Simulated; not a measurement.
# Ti2Sb at 2 levels of theory: results, times and hardware

The system is a crystal of composition Ti2Sb. A relaxation of cell and atoms at the r²SCAN level (6 atoms, 14×14×14 k mesh) took 2.4 min, on 4 threads of an Arm Neoverse V2.

Starting cell: 6 atoms, space group I4/mmm, edges of 7.873 Å, angles of 151.2°, 151.2° and 41.2°, 18.88 Å³ per atom. Relaxations of cell and atoms, run with an electronic-structure code. Settings: a 14×14×14 k mesh; no spin polarisation.
- PBE (plane waves to 420 eV with PAW): 9.2 min on 1 thread of an Intel Xeon Platinum 8259CL (Cascade Lake); relaxed volume 19.02 Å³/atom, no gap
- r²SCAN (plane waves to 500 eV with PAW): 2.4 min on 4 threads of an Arm Neoverse V2; relaxed volume 18.83 Å³/atom, no gap

No cost ratio is given, since the runs differ in hardware and settings.

The r²SCAN run was launched with `dft run input.yaml --threads 4 --pin off --max-ram 8192MiB --backend cpu --events-out ev --progress --plain --runs-dir out`.

Times are wall-clock times, each measured once on a shared host, where other jobs can slow it. The program was a development build of December 2026, and later builds may differ in speed. Results belong to these settings; their convergence is not shown here.
